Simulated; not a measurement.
# How long does r²SCAN take for GaGeNH4?

GaGeNH4 has 7 atoms, and is taken here as neutral and with spin multiplicity 1. A run at the r²SCAN-D4/def2-SVP level (98 basis functions) needed 1.7 s, on 2 threads of an Intel Xeon Platinum 8259CL (Cascade Lake). Every run below took under ten seconds.

Neighbour distances: Ge–N 1.78 Å, Ga–N 1.98 Å, Ge–H 1.78 Å, N–H 1.01 Å. No bond of normal length joins GaGeNH2, H and H, which come within 0.80 Å. Single points, run with an electronic-structure code. Each one ran with 2 threads of an Intel Xeon Platinum 8259CL (Cascade Lake).

| Method | Basis | Energy (hartree) | Wall time | Notes |
| --- | --- | --- | --- | --- |
| r²SCAN-D4 | def2-SVP (98 functions) | −4058.39138 | 1.7 s | no search from other starts |
| HF | STO-3G (45 functions) | −4008.56682 | 1.2 s |  |

No ratio is drawn from the two times, since the runs differ in settings.

The r²SCAN-D4/def2-SVP run was launched with `dft run input.yaml --threads 2 --pin off --max-ram 4350MiB --events-out events.jsonl --progress --plain --runs-dir runs`.

Times are wall-clock times, each measured once on a shared host, where other jobs can slow it. The program was a development build of December 2026, and later builds may differ in speed. Unless noted, its times include a search for a lower state from other starts. Results belong to these settings; their convergence is not shown here.
